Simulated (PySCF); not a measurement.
# C4H5F3O: results and run times by method

C4H5F3O (SMILES FC(F)(F)C1CCO1) has 13 atoms, and is taken here as neutral and with spin multiplicity 1. An NMR calculation at the PBE0/pcSseg-1 level (161 basis functions) finished in 39 s in PySCF, on 1 thread of an Arm Neoverse N1.

Neighbour distances: C–F 1.33 to 1.35 Å, C–O 1.42 to 1.44 Å, C–C 1.53 Å, C–H 1.09 to 1.10 Å. NMR calculations with field gradients, computed with PySCF 2.14.0 (with in-house routines). Settings: pcSseg-1 (161 functions); density fitting.

| Method | Mean C shielding (ppm) | Mean H shielding (ppm) | HOMO–LUMO gap (eV) | Wall time | Hardware | Notes |
| --- | --- | --- | --- | --- | --- | --- |
| BLYP | 94.7 | 27.45 | 6.62 | 14 s | 1 thread, Arm Neoverse V2 | continuum solvent, acetonitrile |
| PBE0 | 108.8 | 27.65 | 9.21 | 39 s | 1 thread, Arm Neoverse N1 | also fields on a grid |

No cost ratio is given, since the runs differ in hardware and settings.

Each time is the wall time of a single run on a shared host, where other jobs can slow it. Results belong to these settings; their convergence is not shown here.
